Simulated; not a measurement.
# The cost of calculations on BSiNH

BSiNH has 4 atoms, and is taken here as neutral and with spin multiplicity 4, which need not be its ground state. A run at the CCSD(T)/def2-QZVPP level (214 basis functions) needed 4.0 min, on 4 threads of an Arm Neoverse V2. Every run below took under five minutes.

Neighbour distances: Si–N 1.55 Å, B–Si 2.11 Å, N–H 1.00 Å. Single points, computed with an electronic-structure code.

| Method | Basis | Energy (hartree) | Correlation energy (hartree) | Dipole (D) | Wall time | Hardware | Notes |
| --- | --- | --- | --- | --- | --- | --- | --- |
| PBE | cc-pVDZ (51 functions) | −369.20029 | – | – | 3.6 s | 1 thread, Intel Xeon 6975P-C (Granite Rapids) | unrestricted |
| r²SCAN | cc-pVDZ (51 functions) | −369.38579 | – | 1.25 | 6.5 s | 1 thread, Intel Xeon 6975P-C (Granite Rapids) | unrestricted; also forces |
| HF | cc-pVDZ (51 functions) | −368.44046 | – | – | 1.9 s | 1 thread, Intel Xeon 6975P-C (Granite Rapids) | unrestricted |
| B3LYP | cc-pVDZ (51 functions) | −369.46528 | – | – | 1.3 s | 1 thread, Intel Xeon 6975P-C (Granite Rapids) | unrestricted |
| BHLYP | cc-pVDZ (51 functions) | −369.39660 | – | – | 1.8 s | 1 thread, Intel Xeon 6975P-C (Granite Rapids) | unrestricted |
| HSE06 | cc-pVDZ (51 functions) | −369.21574 | – | – | 1.7 s | 1 thread, Intel Xeon 6975P-C (Granite Rapids) | unrestricted |
| B2PLYP | cc-pVDZ (51 functions) | −369.23607 | – | – | 2.5 s | 1 thread, Intel Xeon 6975P-C (Granite Rapids) | 7 frozen orbitals; unrestricted |
| MP2 | cc-pVDZ (51 functions) | −368.72376 | −0.29656 | – | 5.0 s | 1 thread, Intel Xeon 6975P-C (Granite Rapids) | no frozen orbitals; restricted open-shell |
| RPA@PBE | cc-pVDZ (51 functions) | −368.90287 | −0.50303 | – | 4.7 s | 1 thread, Intel Xeon 6975P-C (Granite Rapids) | 7 frozen orbitals; unrestricted |
| CCSD(T) | def2-TZVPP (118 functions) | −368.86390 | −0.38188 | – | 12 s | 1 × NVIDIA H100 + 2 threads, AMD EPYC 7R13 (Zen 3) | 7 frozen orbitals; unrestricted |
| CCSD(T) | def2-QZVPP (214 functions) | −368.89865 | −0.40404 | – | 4.0 min | 4 threads, Arm Neoverse V2 | 7 frozen orbitals; unrestricted |
| CCSDT(Q) | cc-pVDZ (51 functions) | −368.76199 | −0.32153 | – | 61 s | 1 thread, Intel Xeon 6975P-C (Granite Rapids) | 7 frozen orbitals; unrestricted |

No ratio to PBE/cc-pVDZ is drawn for the higher levels, because of different hardware or settings or searches for a lower state. The T1 diagnostic reaches 0.066, so coupled cluster is less dependable here than usual.

The CCSD(T)/def2-QZVPP run was launched with `dft run in.yaml --threads 4 --pin off --events-out ev --progress --plain --max-ram 9574MiB`.

Each time is the wall time of a single run on a shared host, where other jobs can slow it. Other jobs may have used the GPU too. The times of the program are those of a development build of December 2026. Unless noted, its times include a search for a lower state from other starts. Results belong to these settings; their convergence is not shown here.
